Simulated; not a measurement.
How long does PBE0 take for B7F8?

B7F8 has 15 atoms, and is taken here with a charge of −1 and with spin multiplicity 3, which need not be its ground state. A run at the PBE0-D4/def2-SVP level (210 basis functions) needed 18 s, on 4 threads of an Arm Neoverse V2. Every run below took under a minute.

Neighbour distances: B–F 1.35 to 1.43 Å, B–B 1.60 to 2.08 Å. Single points, run with an electronic-structure code. Settings: def2-SVP (210 functions); unrestricted; no search from other starts. Each run used 4 threads of an Arm Neoverse V2.

Method     Energy (hartree)  Wall time  Notes
PBE-D4     −971.40795        9.0 s      started from an earlier run
r²SCAN-D4  −971.95446        23 s       started from an earlier run
PBE0-D4    −971.41685        18 s

No ratio to PBE-D4 is drawn for r²SCAN-D4 or PBE0-D4, because of different settings or a start from an earlier run. The highest filled level lies above zero in at least one run, where the extra charge is then held only by the finite basis.

The PBE0-D4 run was launched with:
    dft run in.yaml --threads 4 --pin off --events-out ev --progress --plain --max-ram 6963MiB

Times are wall-clock times, each measured once on a shared host, where other jobs can slow it. The program was a development build of December 2026, and later builds may differ in speed. Results belong to these settings; their convergence is not shown here.
